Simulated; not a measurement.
# Timings for CsBr2: PBE, PBE0 and more

CsBr2 has 3 atoms, and is taken here as neutral and with spin multiplicity 2. A run at the PBE0-D4/def2-TZVPD level (146 basis functions) finished in 6.5 s, on 4 threads of an Arm Neoverse V1, building on an earlier run.

Neighbour distances: Cs–Br 3.35 Å. Single points, run with an electronic-structure code. Settings: def2-TZVPD (146 functions); unrestricted; no search from other starts; core potential; started from an earlier run. Hardware for each run: 4 threads of an Arm Neoverse V1.
- PBE-D4: 8.0 s; energy −5167.77789 hartree
- r²SCAN-D4: 18 s; energy −5168.52352 hartree
- PBE0-D4: 6.5 s; energy −5167.93783 hartree

No ratio to PBE-D4 is drawn for r²SCAN-D4 or PBE0-D4, because of a start from an earlier run.

The PBE0-D4 run was launched with `dft run in.yaml --threads 4 --pin off --events-out ev --progress --plain --max-ram 3916MiB`.

Times are wall-clock times, each measured once on a shared host, where other jobs can slow it. The program was a development build of December 2026, and later builds may differ in speed. The results hold for the settings shown, and need not be converged.
